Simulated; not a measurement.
# C24H10N8S8: results and run times by method

C24H10N8S8 has 50 atoms, and is taken here with a charge of +1 and with spin multiplicity 2. A run at the PBE0-D4/def2-SVP level (642 basis functions) finished in 25 s, on one NVIDIA H100 GPU and 2 threads of an AMD EPYC 7R13 (Zen 3). Every run below took under a minute.

Neighbour distances: C–S 1.73 to 1.77 Å, C–N 1.31 to 1.36 Å, C–C 1.38 to 1.45 Å, C–H 1.10 Å. Single points, run with an electronic-structure code. Settings: def2-SVP (642 functions); unrestricted; no search from other starts; density fitting. Each one ran with one NVIDIA H100 GPU and 2 threads of an AMD EPYC 7R13 (Zen 3).
- PBE-D4 (started from an earlier run): 13 s; energy −4539.10832 hartree
- PBE0-D4: 25 s; energy −4539.32951 hartree

No cost ratio is given, since the runs differ in settings.

The PBE0-D4 run was launched with `dft run in.yaml --threads 2 --pin off --events-out ev --progress --plain --max-ram 32768MiB --backend cuda --devices 0, --max-vram 18GiB`.

Times are wall-clock times, each measured once on a shared host, where other jobs can slow it. Other jobs may have used the GPU too. The program was a development build of December 2026, and later builds may differ in speed. Results belong to these settings; their convergence is not shown here.
